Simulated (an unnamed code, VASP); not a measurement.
# What HSE06 cost for Cs8Sn8SiI23

The system is a supercell of composition Cs8Sn8SiI23. A run at the HSE06 level (40 atoms, 1×1×1 shifted k mesh) needed 51 s in the unnamed code, on one NVIDIA GB200 GPU and 8 threads of an Arm Neoverse V2.

Cell: 40 atoms, edges of 12.314 Å, angles of 90°, 46.69 Å³ per atom. Single points with forces, populations and analysis of states, run with the unnamed code. Settings: a 1×1×1 shifted k mesh; spin-polarised; symmetry off. Each one ran with one NVIDIA GB200 GPU and 8 threads of an Arm Neoverse V2.

| Method | Basis | Gap (eV) | Largest force (eV/Å) | Net moment (μB) | Wall time |
| --- | --- | --- | --- | --- | --- |
| r²SCAN | PAW, 500 eV | 0.58 | 0.095 | 3.00 | 8.1 s |
| HSE06 | PAW, 420 eV | – | 0.062 | – | 51 s |

No ratio is drawn from the two times, since the runs differ in settings. At one k point in this cell, the results of HSE06 may be off.

The cell is the same as above. Single point with forces, stress, populations and fields on a grid, computed with VASP 6.6.1. Settings: plane waves to 400 eV with PAW (Cs_sv, I, Si, Sn_d); a 1×1×1 shifted k mesh; spin-polarised; symmetry off. PBEsol result: pressure −0.6 GPa, largest force 0.068 eV/Å, net moment 2.83 μB.

The HSE06 run was launched with `dft run in.yaml --threads 8 --pin off --max-ram 118750MiB --runs-dir r --events-out ev --progress --plain --backend cuda --devices 0, --max-vram 170GiB`.

Each time is the wall time of a single run on a shared host, where other jobs can slow it. Other jobs may have used the GPU too. The unnamed code was a development build of December 2026, and later builds may differ in speed. With spin, its times can include a search for a lower state. Gaps lie between the cell's highest filled and lowest empty level on the k mesh. Results belong to these settings; their convergence is not shown here.
